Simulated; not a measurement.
# The cost of calculations on CHAlO

CHAlO has 4 atoms, and is taken here with a charge of +1 and with spin multiplicity 2. A run at the CCSDT(Q)/cc-pVTZ level (108 basis functions) needed 90 s, on one NVIDIA H100 GPU and 2 threads of an AMD EPYC 7R13 (Zen 3). Every run below took under ten minutes.

Neighbour distances: Al–O 1.60 Å, Al–C 1.86 Å, C–H 1.08 Å. Single points, computed with an electronic-structure code.

| Method | Basis | Energy (hartree) | Correlation energy (hartree) | Wall time | Hardware | Notes |
| --- | --- | --- | --- | --- | --- | --- |
| PBE | cc-pVTZ (108 functions) | −355.65394 | – | 6.0 s | 1 × NVIDIA H100 + 2 threads, AMD EPYC 7R13 (Zen 3) | unrestricted |
| r²SCAN | cc-pVTZ (108 functions) | −355.84055 | – | 11 s | 1 × NVIDIA H100 + 2 threads, AMD EPYC 7R13 (Zen 3) | unrestricted; also forces |
| HF | cc-pVTZ (108 functions) | −354.89768 | – | 15 s | 1 thread, AMD EPYC 7R13 (Zen 3) | unrestricted |
| B3LYP | cc-pVTZ (108 functions) | −355.94122 | – | 8.0 s | 1 × NVIDIA H100 + 2 threads, AMD EPYC 7R13 (Zen 3) | unrestricted |
| ωB97M-V | cc-pVTZ (108 functions) | −355.86939 | – | 12 s | 1 × NVIDIA H100 + 2 threads, AMD EPYC 7R13 (Zen 3) | unrestricted; also forces |
| ωB97X-V | cc-pVTZ (108 functions) | −355.83337 | – | 9.0 s | 1 × NVIDIA H100 + 2 threads, AMD EPYC 7R13 (Zen 3) | unrestricted |
| B2PLYP | cc-pVTZ (108 functions) | −355.72284 | – | 12 s | 1 × NVIDIA H100 + 2 threads, AMD EPYC 7R13 (Zen 3) | 7 frozen orbitals; unrestricted |
| MP2 | cc-pVDZ (51 functions) | −355.03774 | −0.27762 | 12 s | 1 thread, AMD EPYC | 7 frozen orbitals; restricted open-shell; also forces |
| RPA@PBE | cc-pVTZ (108 functions) | −355.47522 | −0.66590 | 11 s | 1 × NVIDIA H100 + 2 threads, AMD EPYC 7R13 (Zen 3) | 7 frozen orbitals; unrestricted |
| MRCISD+Q(9,9) | cc-pVDZ (51 functions) | −355.13399 | – | 2.3 min | 1 thread, AMD EPYC | frozen core; restricted open-shell |
| CCSD(T) | cc-pVTZ (108 functions) | −355.27074 | −0.37306 | 25 s | 1 × NVIDIA H100 + 2 threads, AMD EPYC 7R13 (Zen 3) | 7 frozen orbitals; unrestricted; also forces |
| CCSD(T) | def2-QZVPP (214 functions) | −355.31042 | −0.39725 | 5.5 min | 4 threads, Arm Neoverse V2 | 7 frozen orbitals; unrestricted |
| CCSDT(Q) | cc-pVTZ (108 functions) | −355.27314 | −0.37546 | 90 s | 1 × NVIDIA H100 + 2 threads, AMD EPYC 7R13 (Zen 3) | 7 frozen orbitals; unrestricted |

No ratio to PBE/cc-pVTZ is drawn for the higher levels, because of different hardware or settings or searches for a lower state. ⟨S²⟩ of the unrestricted determinant reaches 1.78, against 0.75 for a pure spin state. CCSDT(Q)/cc-pVTZ lies 2.40 millihartree below CCSD(T)/cc-pVTZ.

The CCSDT(Q)/cc-pVTZ run was launched with `dft run in.yaml --threads 2 --pin off --events-out ev --progress --plain --max-ram 24576MiB --backend cuda --devices 0, --max-vram 18GiB`.

Each time is the wall time of a single run on a shared host, where other jobs can slow it. Other jobs may have used the GPU too. The program was a development build of December 2026, and later builds may differ in speed. Unless noted, its times include a search for a lower state from other starts. The results hold for the settings shown, and need not be converged.
